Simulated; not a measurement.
# How long does CCSD(T) take for TaN?

TaN has 2 atoms, and is taken here as neutral and with spin multiplicity 7, which need not be its ground state. A run at the CCSD(T)/def2-QZVPP level (138 basis functions) needed 21 s, on one NVIDIA H100 GPU and 2 threads of an AMD EPYC 7R13 (Zen 3). Every run below took under a minute.

Neighbour distances: Ta–N 2.12 Å. Single points, run with an electronic-structure code. Settings: unrestricted; core potential.

| Method | Basis | Energy (hartree) | Correlation energy (hartree) | Wall time | Hardware | Notes |
| --- | --- | --- | --- | --- | --- | --- |
| BLYP | def2-SVP (46 functions) | −111.40467 | – | 8.5 s | 1 thread, Arm Neoverse V2 |  |
| PBE | def2-SVP (46 functions) | −111.39865 | – | 7.5 s | 1 thread, Arm Neoverse V2 |  |
| r²SCAN | def2-SVP (46 functions) | −111.43991 | – | 20 s | 1 thread, Arm Neoverse V2 |  |
| HF | def2-SVP (46 functions) | −110.62965 | – | 1.7 s | 1 thread, Arm Neoverse V2 |  |
| B3LYP | def2-SVP (46 functions) | −111.44932 | – | 2.5 s | 1 thread, Arm Neoverse V2 |  |
| PBE0 | def2-SVP (46 functions) | −111.36233 | – | 2.8 s | 1 thread, Arm Neoverse V2 |  |
| ωB97M-V | def2-SVP (46 functions) | −111.32217 | – | 14 s | 1 thread, Arm Neoverse V2 |  |
| B2PLYP | def2-SVP (46 functions) | −111.18400 | – | 5.0 s | 1 thread, Arm Neoverse V2 | 5 frozen orbitals |
| RPA@PBE | def2-SVP (46 functions) | −110.91921 | −0.31887 | 13 s | 1 thread, Arm Neoverse V2 | 5 frozen orbitals |
| CCSD(T) | def2-SVP (46 functions) | −110.80409 | −0.17444 | 12 s | 1 thread, Arm Neoverse V2 | 5 frozen orbitals |
| CCSD(T) | def2-QZVPP (138 functions) | −110.95540 | −0.23661 | 21 s | 1 × NVIDIA H100 + 2 threads, AMD EPYC 7R13 (Zen 3) | 5 frozen orbitals |
| CCSDT(Q) | def2-SVP (46 functions) | −110.80619 | −0.17653 | 41 s | 1 thread, Arm Neoverse V2 | 5 frozen orbitals |

No ratio to PBE/def2-SVP is drawn for the higher levels, because of different hardware or settings or searches for a lower state. CCSDT(Q)/def2-SVP lies 2.10 millihartree below CCSD(T)/def2-SVP.

Another geometry was used too. Neighbour distances: Ta–N 1.82 Å. Single points, run with an electronic-structure code. Settings: def2-SVP (46 functions); core potential. Each run used 1 thread of an Arm Neoverse V2.

| Method | Energy (hartree) | Correlation energy (hartree) | Wall time | Notes |
| --- | --- | --- | --- | --- |
| PBE | −111.35838 | – | 20 s | unrestricted |
| MP2 | −110.72935 | −0.15462 | 3.6 s | 5 frozen orbitals; restricted open-shell; also forces |

No cost ratio is given, since the runs differ in settings.

The CCSD(T)/def2-QZVPP run was launched with `dft run in.yaml --threads 2 --pin off --events-out ev --progress --plain --max-ram 15360MiB --backend cuda --devices 0, --max-vram 18GiB`.

Each time is the wall time of a single run on a shared host, where other jobs can slow it. Other jobs may have used the GPU too. The program was a development build of December 2026, and later builds may differ in speed. Unless noted, its times include a search for a lower state from other starts. The results hold for the settings shown, and need not be converged.
